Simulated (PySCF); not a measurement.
# How long does PBE0 take for C5H10BPS?

C5H10BPS (SMILES [BH3-][PH+](C)c1cccs1) has 18 atoms, and is taken here as neutral and with spin multiplicity 1. An NMR calculation at the PBE0/pcSseg-1 level (200 basis functions) took 35 s in PySCF, on 1 thread of an Arm Neoverse V1. Every run below took under a minute.

Neighbour distances include: C–S 1.72 to 1.74 Å, C–P 1.80 to 1.83 Å, B–P 1.91 Å, C–C 1.36 to 1.41 Å. NMR calculations with field gradients, run with PySCF 2.14.0 (with in-house routines). Settings: density fitting. Hardware for each run: 1 thread of an Arm Neoverse V1.
- revPBE (STO-3G, 58 functions): 13 s; mean C shielding 142.0 ppm, mean H shielding 30.30 ppm, HOMO–LUMO gap 5.15 eV
- PBE0 (pcSseg-1, 200 functions): 35 s; mean C shielding 73.7 ppm, mean H shielding 28.04 ppm, HOMO–LUMO gap 6.12 eV

No cost ratio is given, since the runs differ in settings.

Times are wall-clock times, each measured once on a shared host, where other jobs can slow it. The results hold for the settings shown, and need not be converged.
